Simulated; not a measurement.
# Timings for FeBi: PBE and r²SCAN

The system is a crystal of composition FeBi. A run at the r²SCAN level (2 atoms, 10×10×10 k mesh) took 1.9 min, on 2 threads of an AMD EPYC 9R45 (Zen 5). Every run below took under five minutes.

Cell: 2 atoms, space group F-43m, edges of 4.355 Å, angles of 60°, 29.21 Å³ per atom. Single points with forces, stress and populations, computed with an electronic-structure code. Settings: spin-polarised. Each one ran with 2 threads of an AMD EPYC 9R45 (Zen 5).
- PBE (plane waves to 420 eV with PAW; 6×6×6 mesh): 19 s; no gap, pressure 0.0 GPa, largest force 0.054 eV/Å, net moment 2.92 μB
- r²SCAN (plane waves to 500 eV with PAW; 10×10×10 mesh): 1.9 min; no gap, pressure 0.8 GPa, largest force 0.043 eV/Å, net moment 3.25 μB

No cost ratio is given, since the runs differ in settings.

The r²SCAN run was launched with `dft run input.yaml --threads 2 --pin off --max-ram 2662MiB --backend cpu --events-out ev --progress --plain --runs-dir out`.

Times are wall-clock times, each measured once on a host shared with other jobs, which makes it rough. The times of the program are those of a development build of December 2026. With spin, its times can include a search for a lower state. Results belong to these settings; their convergence is not shown here.
